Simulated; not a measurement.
# BSi2HS: results and run times by method

BSi2HS (SMILES [SiH]B=[Si]=S) has 5 atoms, and is taken here as neutral and with spin multiplicity 1. A run at the r²SCAN-D4/def2-SVP level (73 basis functions) needed 0.97 s, on 1 thread of an Intel Xeon 6975P-C (Granite Rapids). Every run below took under ten seconds.

Neighbour distances: Si–S 2.00 Å, B–Si 1.77 to 1.81 Å, Si–H 1.46 Å. Single points, computed with an electronic-structure code. Each run used 1 thread of an Intel Xeon 6975P-C (Granite Rapids).

| Method | Basis | Energy (hartree) | Wall time | Notes |
| --- | --- | --- | --- | --- |
| r²SCAN-D4 | def2-SVP (73 functions) | −1002.09090 | 0.97 s | no search from other starts |
| HF | STO-3G (33 functions) | −989.03983 | 0.20 s |  |

No cost ratio is given, since the runs differ in settings.

The r²SCAN-D4/def2-SVP run was launched with `dft run input.yaml --threads 1 --pin off --max-ram 2610MiB --events-out events.jsonl --progress --plain --runs-dir runs`.

Times are wall-clock times, each measured once on a host shared with other jobs, which makes it rough. The times of the program are those of a development build of December 2026. Unless noted, its times include a search for a lower state from other starts. The results hold for the settings shown, and need not be converged.
